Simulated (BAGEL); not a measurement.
C2H4BN2 at 3 levels of theory: results, times and hardware

C2H4BN2 (SMILES C=N[BH2-]C#N) has 9 atoms, and is taken here with a charge of −1 and with spin multiplicity 1. A run at the B3LYP/6-31G* level (78 basis functions) needed 6.3 s in BAGEL, on 1 thread of an Arm Neoverse V1. Every run below took under ten seconds.

Neighbour distances include: C–N 1.16 to 1.24 Å, B–N 1.54 Å, B–C 1.56 Å, C–H 1.10 to 1.12 Å. Single points, run with BAGEL 1.2.2. Settings: 6-31G* (78 functions); density fitting with qzvpp-jkfit. Each one ran with 1 thread of an Arm Neoverse V1.

Method  Energy (hartree)  HOMO–LUMO gap (eV)  Wall time
HF      −211.66401        14.34               1.1 s
B3LYP   −213.00374        5.96                6.3 s
PBE0    −212.73642        6.43                6.0 s

No ratio to HF is drawn for B3LYP or PBE0, because of a very short run.

The B3LYP run was launched with:
    BAGEL_NUM_THREADS=1 BAGEL calc.json > calc.out

Each time is the wall time of a single run on a shared host, where other jobs can slow it. Results belong to these settings; their convergence is not shown here.
